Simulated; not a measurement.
# The cost of calculations on C2H7GaMg

C2H7GaMg has 11 atoms, and is taken here as neutral and with spin multiplicity 1. A run at the r²SCAN-D4/def2-SVP level (113 basis functions) took 2.1 s, on 2 threads of an Intel Xeon at 2.7 GHz. Every run below took under ten seconds.

Neighbour distances include: Mg–Ga 3.29 Å, Mg–C 2.09 Å, C–C 1.53 Å, Mg–H 2.14 to 2.15 Å. Single points, computed with an electronic-structure code. Each run used 2 threads of an Intel Xeon at 2.7 GHz.
- r²SCAN-D4 (def2-SVP, 113 functions; no search from other starts): 2.1 s; energy −2204.82424 hartree
- HF (STO-3G, 44 functions): 1.9 s; energy −2176.67519 hartree

No ratio is drawn from the two times, since the runs differ in settings.

The r²SCAN-D4/def2-SVP run was launched with `dft run input.yaml --threads 2 --pin off --max-ram 4350MiB --events-out events.jsonl --progress --plain --runs-dir runs`.

Times are wall-clock times, each measured once on a host shared with other jobs, which makes it rough. The program was a development build of December 2026, and later builds may differ in speed. Unless noted, its times include a search for a lower state from other starts. The results hold for the settings shown, and need not be converged.
